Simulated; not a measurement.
Rb2H at 4 levels of theory: results, times and hardware

Rb2H has 3 atoms, and is taken here with a charge of −1 and with spin multiplicity 1. A run at the CCSD(T)/def2-TZVPD level (75 basis functions) needed 2.5 s, on 4 threads of an Intel Xeon at 2.5 GHz, building on an earlier run. Every run below took under ten seconds.

Neighbour distances: Rb–Rb 4.26 Å, Rb–H 2.61 Å. Single points, computed with an electronic-structure code. Settings: def2-TZVPD (75 functions); core potential. Each one ran with 4 threads of an Intel Xeon at 2.5 GHz.

Method     Energy (hartree)  Correlation energy (hartree)  HOMO–LUMO gap (eV)  Wall time  Notes
PBE-D4     −48.77062         –                             0.09                1.4 s      no search from other starts; started from an earlier run
r²SCAN-D4  −48.79012         –                             0.15                2.5 s      no search from other starts; started from an earlier run
PBE0-D4    −48.76625         –                             0.62                2.6 s
CCSD(T)    −48.35539         −0.21263                      –                   2.5 s      no frozen orbitals; no search from other starts; started from an earlier run

No ratio to PBE-D4 is drawn for r²SCAN-D4, PBE0-D4 or CCSD(T), because of different settings or a start from an earlier run. The highest filled level lies above zero in at least one run, where the extra charge is then held only by the finite basis.

The CCSD(T) run was launched with:
    dft run in.yaml --threads 4 --pin off --events-out ev --progress --plain --max-ram 3916MiB

Times are wall-clock times, each measured once on a host shared with other jobs, which makes it rough. The program was a development build of December 2026, and later builds may differ in speed. Unless noted, its times include a search for a lower state from other starts. The results hold for the settings shown, and need not be converged.
